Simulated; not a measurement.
# ScGa3O6: results and run times by method

The system is a crystal of composition ScGa3O6. A run at the HSE06 level (10 atoms, 6×6×2 k mesh) needed 2.0 min, on one NVIDIA H100 GPU and 2 threads of an AMD EPYC 7R13 (Zen 3). Every run below took under five minutes.

Cell: 10 atoms, space group Cm, edges of 5.789, 5.789 and 6.455 Å, angles of 105.4°, 105.4° and 30.6°, 10.58 Å³ per atom. Single points with forces, stress and bands on a path, computed with an electronic-structure code. Settings: no spin polarisation.
- PBE (plane waves to 420 eV with PAW; 8×8×4 mesh; also fields on a grid): 23 s on 2 threads of an AMD EPYC 7R13 (Zen 3); gap 2.93 eV, pressure 7.2 GPa, largest force 0.308 eV/Å
- r²SCAN (plane waves to 500 eV with PAW; 8×8×4 mesh): 34 s on 2 threads of an AMD EPYC 7R13 (Zen 3); gap 3.58 eV, pressure 0.0 GPa, largest force 0.004 eV/Å
- HSE06 (plane waves to 420 eV with PAW; 6×6×2 mesh; also fields on a grid): 2.0 min on one NVIDIA H100 GPU and 2 threads of an AMD EPYC 7R13 (Zen 3); gap 4.64 eV, pressure −0.3 GPa, largest force 0.089 eV/Å
- PBE0 (plane waves to 420 eV with PAW; 6×6×2 mesh): 1.7 min on one NVIDIA H100 GPU and 2 threads of an AMD EPYC 7R13 (Zen 3); gap 5.36 eV, pressure −0.4 GPa, largest force 0.089 eV/Å

No ratio to PBE is drawn for r²SCAN, HSE06 or PBE0, since the runs differ in hardware or settings.

Starting cell: 10 atoms, space group Cm, edges of 5.880, 5.880 and 6.541 Å, angles of 105.7°, 105.7° and 30.7°, 11.07 Å³ per atom. Relaxation of cell and atoms, computed with an electronic-structure code. Further output: fields on a grid. Settings: plane waves to 500 eV with PAW; an 8×8×4 k mesh; no spin polarisation. r²SCAN took 4.0 min on 2 threads of an AMD EPYC 7R13 (Zen 3). Result: relaxed volume 10.58 Å³/atom, gap 3.58 eV.

The r²SCAN (relaxation) run was launched with `dft run input.yaml --threads 2 --pin off --max-ram 29491MiB --backend cpu --events-out ev --progress --plain --runs-dir out`.

Times are wall-clock times, each measured once on a host shared with other jobs, which makes it rough. Other jobs may have used the GPU too. The program was a development build of December 2026, and later builds may differ in speed. Gaps are read on the k mesh, which can miss the band edges. The results hold for the settings shown, and need not be converged.
